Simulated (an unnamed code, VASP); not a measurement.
# The cost of calculations on CaPdH3

The system is a crystal of composition CaPdH3. A run at the r²SCAN level (5 atoms, 6×6×6 k mesh) needed 33 s in VASP, with 1 MPI rank on an Intel Xeon 6975P-C (Granite Rapids).

Cell: 5 atoms, space group Pm-3m, edges of 3.707 Å, angles of 90°, 10.19 Å³ per atom. Single points, computed with VASP 6.6.1. Settings: plane waves to 520 eV with PAW (Ca_sv, H, Pd); no spin polarisation.

| Method | k mesh | Gap (eV) | Pressure (GPa) | Wall time | Hardware | Notes |
| --- | --- | --- | --- | --- | --- | --- |
| PBEsol | 8×8×8 | none | −2.2 | 19 s | 1 MPI rank, Intel Xeon Platinum 8488C (Sapphire Rapids) | also fields on a grid |
| r²SCAN | 6×6×6 | none | −0.2 | 33 s | 1 MPI rank, Intel Xeon 6975P-C (Granite Rapids) |  |

No cost ratio is given, since the runs differ in hardware and settings. The time of r²SCAN includes a first step with PBE, which took 7.2 s.

Starting cell: 5 atoms, space group Pm-3m, edges of 3.506 Å, angles of 90°, 8.62 Å³ per atom. Relaxation of cell and atoms, computed with the unnamed code. Settings: plane waves to 500 eV with PAW; a 6×6×6 k mesh; no spin polarisation; r²SCAN. Result: relaxed volume 10.13 Å³/atom, no gap.

Each step of the r²SCAN (VASP) run was launched with `mpirun -np 1 vasp_std > vasp.out`.

Each time is the wall time of a single run on a shared host, where other jobs can slow it. Results belong to these settings; their convergence is not shown here.
